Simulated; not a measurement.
# Timings for C2H6FNOS: PBE, CCSD(T) and more

C2H6FNOS (SMILES NC(F)OCS) has 12 atoms, and is taken here as neutral and with spin multiplicity 1. A run at the CCSD(T)/def2-TZVPP level (281 basis functions) finished in 5.9 min, on 4 threads of an Arm Neoverse V2. Every run below took under ten minutes.

Neighbour distances include: C–S 1.79 Å, C–F 1.41 Å, C–O 1.37 to 1.41 Å, C–N 1.40 Å. Single points, run with an electronic-structure code. Hardware for each run: 4 threads of an Arm Neoverse V2.

| Method | Basis | Energy (hartree) | Correlation energy (hartree) | HOMO–LUMO gap (eV) | Dipole (D) | Wall time | Notes |
| --- | --- | --- | --- | --- | --- | --- | --- |
| PBE-D4 | def2-TZVPP (281 functions) | −707.46932 | – | 5.50 | 1.32 | 2.8 s | also forces |
| r²SCAN-D4 | def2-TZVPP (281 functions) | −707.79376 | – | 6.14 | 1.39 | 5.5 s | also forces |
| PBE0-D4 | def2-TZVPP (281 functions) | −707.51087 | – | 7.73 | – | 3.4 s |  |
| ωB97M-V | def2-TZVPP (281 functions) | −707.84829 | – | 11.79 | 1.32 | 13 s | also forces |
| ωB97X-V | def2-TZVPP (281 functions) | −707.81711 | – | 12.25 | – | 8.5 s |  |
| B2PLYP | def2-TZVPP (281 functions) | −707.62935 | – | – | – | 6.5 s | 10 frozen orbitals |
| MP2 | def2-QZVPP (535 functions) | −706.98049 | −1.30786 | – | – | 27 s | 10 frozen orbitals |
| CCSD(T) | def2-TZVPP (281 functions) | −706.94797 | −1.30072 | – | – | 5.9 min | 10 frozen orbitals |

At the same numerical settings on the same kind of machine, r²SCAN-D4/def2-TZVPP took about 2.0 times as long as PBE-D4/def2-TZVPP, and ωB97M-V/def2-TZVPP about 4.5 times. No ratio to PBE-D4/def2-TZVPP is drawn for the other higher levels, since the runs differ in settings.

The CCSD(T)/def2-TZVPP run was launched with `dft run in.yaml --threads 4 --pin off --events-out ev --progress --plain --max-ram 10444MiB`.

Times are wall-clock times, each measured once on a host shared with other jobs, which makes it rough. The times of the program are those of a development build of December 2026. Unless noted, its times include a search for a lower state from other starts. Results belong to these settings; their convergence is not shown here.
